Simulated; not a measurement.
# The cost of calculations on AlBH3SO

AlBH3SO (SMILES [BH2][Al]([OH])[S-]) has 7 atoms, and is taken here with a charge of −1 and with spin multiplicity 1. A run at the CCSD(T)/def2-TZVPPD level (227 basis functions) needed 83 s, on 2 threads of an Arm Neoverse V2. Every run below took under five minutes.

Neighbour distances include: Al–S 2.10 Å, Al–O 1.75 Å, Al–B 2.11 Å, O–H 0.96 Å. Single points, computed with an electronic-structure code. Settings: def2-TZVPPD (227 functions). Each one ran with 2 threads of an Arm Neoverse V2.

| Method | Energy (hartree) | Correlation energy (hartree) | HOMO–LUMO gap (eV) | Wall time | Notes |
| --- | --- | --- | --- | --- | --- |
| PBE-D4 | −742.26038 | – | – | 2.9 s |  |
| r²SCAN-D4 | −742.58115 | – | – | 6.0 s |  |
| B3LYP-D4 | −742.74791 | – | – | 4.1 s |  |
| PBE0-D4 | −742.31845 | – | 3.34 | 4.0 s |  |
| ωB97M-V | −742.61175 | – | – | 12 s |  |
| CCSD(T) | −741.58326 | −0.66696 | – | 83 s | 12 frozen orbitals |

At the same numerical settings on the same kind of machine, r²SCAN-D4 took about 2.1 times as long as PBE-D4, ωB97M-V about 4.1 times and CCSD(T) about 29 times.

The CCSD(T) run was launched with `dft run in.yaml --threads 2 --pin off --events-out ev --progress --plain --max-ram 4352MiB`.

Times are wall-clock times, each measured once on a shared host, where other jobs can slow it. The program was a development build of December 2026, and later builds may differ in speed. Unless noted, its times include a search for a lower state from other starts. The results hold for the settings shown, and need not be converged.
